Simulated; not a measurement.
# Timings for CHFS: r²SCAN, CCSD(T) and more

CHFS (SMILES F[CH+][S]) has 4 atoms, and is taken here with a charge of +1 and with spin multiplicity 2. A run at the CCSD(T)/def2-TZVPP level (118 basis functions) needed 25 s, on 1 thread of an Arm Neoverse V1. Every run below took under a minute.

Neighbour distances: C–S 1.64 Å, C–F 1.27 Å, C–H 1.10 Å. Single points, run with an electronic-structure code. Settings: unrestricted. Hardware for each run: 1 thread of an Arm Neoverse V1.

| Method | Basis | Energy (hartree) | Correlation energy (hartree) | Wall time | Notes |
| --- | --- | --- | --- | --- | --- |
| PBE0 | def2-TZVPD (132 functions) | −536.13812 | – | 6.0 s | also forces |
| CCSD(T) | def2-TZVPP (118 functions) | −535.71145 | −0.57529 | 25 s | 7 frozen orbitals |

No ratio is drawn from the two times, since the runs differ in settings.

Another geometry was used too. Neighbour distances: C–S 1.62 Å, C–F 1.29 Å, C–H 1.10 Å. Single point, run with an electronic-structure code. Settings: def2-SVP (51 functions); unrestricted; no search from other starts. r²SCAN-D4 took 2.1 s on 1 thread of an Arm Neoverse V1. Result: energy −536.01970 hartree.

The CCSD(T)/def2-TZVPP run was launched with `dft run input.yaml --threads 1 --pin off --max-ram 2610MiB --events-out events.jsonl --progress --plain --runs-dir runs`.

Times are wall-clock times, each measured once on a host shared with other jobs, which makes it rough. The times of the program are those of a development build of December 2026. Unless noted, its times include a search for a lower state from other starts. The results hold for the settings shown, and need not be converged.
